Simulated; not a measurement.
# How long does CCSD(T) take for AlGeSiH6F?

AlGeSiH6F (SMILES [F][GeH]([AlH2])[SiH3]) has 10 atoms, and is taken here as neutral and with spin multiplicity 1. A run at the CCSD(T)/def2-TZVPP level (247 basis functions) needed 2.7 min, on 4 threads of an Arm Neoverse V1.

Neighbour distances include: Ge–Si 2.39 Å, Al–Ge 2.49 Å, Ge–F 1.77 Å, Ge–H 1.55 Å. Single points, run with an electronic-structure code. Hardware for each run: 4 threads of an Arm Neoverse V1.

| Method | Basis | Energy (hartree) | Correlation energy (hartree) | HOMO–LUMO gap (eV) | Dipole (D) | Wall time | Notes |
| --- | --- | --- | --- | --- | --- | --- | --- |
| PBE-D4 | def2-TZVPP (247 functions) | −2711.75277 | – | 3.29 | 2.00 | 2.7 s | also forces |
| r²SCAN-D4 | def2-TZVPP (247 functions) | −2712.35046 | – | 3.79 | 2.10 | 5.5 s | also forces |
| B3LYP-D4 | def2-TZVPP (247 functions) | −2712.56818 | – | 4.71 | 2.18 | 5.5 s | also forces |
| PBE0-D4 | def2-TZVPP (247 functions) | −2711.86259 | – | 5.10 | – | 3.6 s |  |
| ωB97X-V | def2-TZVPP (247 functions) | −2712.14753 | – | 9.14 | – | 8.5 s |  |
| B2PLYP | def2-TZVPP (247 functions) | −2711.79067 | – | – | – | 6.5 s | 20 frozen orbitals |
| MP2 | def2-QZVPP (466 functions) | −2710.31681 | −1.01563 | – | – | 23 s | 20 frozen orbitals |
| CCSD(T) | def2-TZVPP (247 functions) | −2710.02032 | −0.78221 | – | – | 2.7 min | 20 frozen orbitals |

On like hardware and at like settings, r²SCAN-D4/def2-TZVPP took about 2.0 times as long as PBE-D4/def2-TZVPP, and B3LYP-D4/def2-TZVPP about 2.0 times. No ratio to PBE-D4/def2-TZVPP is drawn for the other higher levels, since the runs differ in settings.

The CCSD(T)/def2-TZVPP run was launched with `dft run in.yaml --threads 4 --pin off --events-out ev --progress --plain --max-ram 10444MiB`.

Times are wall-clock times, each measured once on a host shared with other jobs, which makes it rough. The times of the program are those of a development build of December 2026. Unless noted, its times include a search for a lower state from other starts. The results hold for the settings shown, and need not be converged.
